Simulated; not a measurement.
# What r²SCAN and B3LYP cost for C4H8Br2

C4H8Br2 (SMILES CC(C)(Br)CBr) has 14 atoms, and is taken here as neutral and with spin multiplicity 3, which need not be its ground state. A run at the B3LYP-D4/def2-TZVP level (268 basis functions) needed 93 s, on 4 threads of an Arm Neoverse V2.

Neighbour distances: C–Br 1.99 to 2.03 Å, C–C 1.52 Å, C–H 1.08 to 1.09 Å. Single point with forces, computed with an electronic-structure code. Settings: def2-TZVP (268 functions); unrestricted. B3LYP-D4 took 93 s on 4 threads of an Arm Neoverse V2. Result: energy −5305.52267 hartree, dipole 0.83 D.

Another geometry was used too. Neighbour distances: C–Br 1.96 to 2.01 Å, C–C 1.52 Å, C–H 1.09 Å. Single point, run with an electronic-structure code. Settings: def2-SVP (160 functions); unrestricted; no search from other starts. r²SCAN-D4 took 9.3 s on 4 threads of an Arm Neoverse V1. Result: energy −5304.53317 hartree.

The B3LYP-D4/def2-TZVP run was launched with `dft run input.yaml --threads 4 --pin off --max-ram 11264MiB --backend cpu --events-out ev --progress --plain --runs-dir out`.

Each time is the wall time of a single run on a host shared with other jobs, which makes it rough. The times of the program are those of a development build of December 2026. Unless noted, its times include a search for a lower state from other starts. Results belong to these settings; their convergence is not shown here.
